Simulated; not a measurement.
# What PBE and CCSDT(Q) cost for Al2N

Al2N has 3 atoms, and is taken here with a charge of +1 and with spin multiplicity 1. A run at the CCSDT(Q)/cc-pVTZ level (98 basis functions) took 78 s, on one NVIDIA H100 GPU and 2 threads of an AMD EPYC 7R13 (Zen 3). Every run below took under five minutes.

Neighbour distances: Al–N 1.71 Å. Single points, run with an electronic-structure code. Settings: unrestricted.

| Method | Basis | Energy (hartree) | Correlation energy (hartree) | Wall time | Hardware | Notes |
| --- | --- | --- | --- | --- | --- | --- |
| BLYP | cc-pVDZ (50 functions) | −539.30820 | – | 11 s | 1 thread, Intel Xeon Platinum 8375C (Ice Lake) |  |
| PBE | cc-pVDZ (50 functions) | −538.96528 | – | 14 s | 1 thread, Intel Xeon Platinum 8375C (Ice Lake) |  |
| r²SCAN | cc-pVDZ (50 functions) | −539.21485 | – | 22 s | 1 thread, Intel Xeon Platinum 8375C (Ice Lake) |  |
| HF | cc-pVDZ (50 functions) | −538.01781 | – | 3.5 s | 1 thread, Intel Xeon Platinum 8375C (Ice Lake) |  |
| B3LYP | cc-pVDZ (50 functions) | −539.33324 | – | 4.1 s | 1 thread, Intel Xeon Platinum 8375C (Ice Lake) |  |
| HSE06 | cc-pVDZ (50 functions) | −538.98776 | – | 7.0 s | 1 thread, Intel Xeon Platinum 8375C (Ice Lake) |  |
| PBE0 | cc-pVDZ (50 functions) | −539.00136 | – | 7.5 s | 1 thread, Intel Xeon Platinum 8375C (Ice Lake) |  |
| B2PLYP | cc-pVDZ (50 functions) | −539.01618 | – | 9.0 s | 1 thread, Intel Xeon Platinum 8375C (Ice Lake) | 11 frozen orbitals |
| RPA@PBE | cc-pVDZ (50 functions) | −538.37546 | −0.40705 | 17 s | 1 thread, Intel Xeon Platinum 8375C (Ice Lake) | 11 frozen orbitals |
| CCSD(T) | cc-pVDZ (50 functions) | −538.26647 | −0.24866 | 16 s | 1 thread, Intel Xeon Platinum 8375C (Ice Lake) | 11 frozen orbitals |
| CCSD(T) | cc-pVTZ (98 functions) | −538.36014 | −0.30004 | 34 s | 1 × NVIDIA H100 + 2 threads, AMD EPYC 7R13 (Zen 3) | 11 frozen orbitals |
| BCCD(T) | cc-pVDZ (50 functions) | −538.26694 | −0.24913 | 21 s | 1 thread, Intel Xeon Platinum 8375C (Ice Lake) | 11 frozen orbitals |
| CCSDT(Q) | cc-pVTZ (98 functions) | −538.36705 | −0.30695 | 78 s | 1 × NVIDIA H100 + 2 threads, AMD EPYC 7R13 (Zen 3) | 11 frozen orbitals |

No ratio to PBE/cc-pVDZ is drawn for the higher levels, because of different hardware or settings or searches for a lower state. ⟨S²⟩ of the unrestricted determinant reaches 0.99, against 0.00 for a pure spin state. CCSDT(Q)/cc-pVTZ lies 6.91 millihartree below CCSD(T)/cc-pVTZ. The T1 diagnostic reaches 0.072, so coupled cluster is less dependable here than usual.

Another geometry was used too. Neighbour distances: Al–N 1.70 Å. Single points, run with an electronic-structure code. Settings: def2-TZVP (105 functions); no search from other starts; started from an earlier run. Each run used 4 threads of an Intel Xeon at 2.5 GHz.

| Method | Energy (hartree) | Correlation energy (hartree) | HOMO–LUMO gap (eV) | Wall time | Notes |
| --- | --- | --- | --- | --- | --- |
| revPBE-D4 | −539.22758 | – | 1.06 | 0.91 s |  |
| MP2 | −538.33151 | −0.35030 | – | 1.8 s | 11 frozen orbitals |

No cost ratio is given, because of a start from an earlier run.

The CCSDT(Q)/cc-pVTZ run was launched with `dft run in.yaml --threads 2 --pin off --events-out ev --progress --plain --max-ram 24576MiB --backend cuda --devices 0, --max-vram 18GiB`.

Times are wall-clock times, each measured once on a shared host, where other jobs can slow it. Other jobs may have used the GPU too. The program was a development build of December 2026, and later builds may differ in speed. Unless noted, its times include a search for a lower state from other starts. The results hold for the settings shown, and need not be converged.
